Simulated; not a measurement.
# What PBE and B3LYP cost for C7HN

C7HN (SMILES [C-]#[N+]C#CC#CC#C) has 9 atoms, and is taken here as neutral and with spin multiplicity 1. A geometry optimisation at the B3LYP-D4/def2-TZVPP level (262 basis functions) needed 23 s, on 4 threads of an Arm Neoverse V2. Every run below took under a minute.

Neighbour distances at the start: C–N 1.21 to 1.30 Å, C–C 1.23 to 1.36 Å, C–H 1.08 Å. Geometry optimisations, computed with an electronic-structure code.

| Method | Basis | Energy (hartree) | Dipole (D) | Wall time | Hardware |
| --- | --- | --- | --- | --- | --- |
| PBE-D4 | def2-SVP (117 functions) | −321.23716 | 3.94 | 7.6 s | 4 threads, Intel Xeon at 2.5 GHz (Skylake/Cascade Lake) |
| r²SCAN-D4 | def2-TZVPP (262 functions) | −321.78254 | 3.80 | 24 s | 4 threads, Arm Neoverse V2 |
| HF | 6-31G* (122 functions) | −319.87421 | 2.78 | 32 s | 4 threads, Intel Xeon at 2.5 GHz (Skylake/Cascade Lake) |
| B3LYP-D4 | def2-TZVPP (262 functions) | −321.98684 | 3.60 | 23 s | 4 threads, Arm Neoverse V2 |
| PBE0-D4 | def2-TZVPP (262 functions) | −321.57473 | 3.55 | 46 s | 4 threads, Arm Neoverse N1 |

No ratio to PBE-D4/def2-SVP is drawn for r²SCAN-D4/def2-TZVPP, B3LYP-D4/def2-TZVPP or PBE0-D4/def2-TZVPP, since the runs differ in hardware and settings.

The B3LYP-D4/def2-TZVPP run was launched with `dft run input.yaml --threads 4 --pin off --max-ram 10240MiB --backend cpu --events-out ev --progress --plain --runs-dir out`.

Times are wall-clock times, each measured once on a host shared with other jobs, which makes it rough. The times of the program are those of a development build of December 2026. Unless noted, its times include a search for a lower state from other starts. The results hold for the settings shown, and need not be converged.
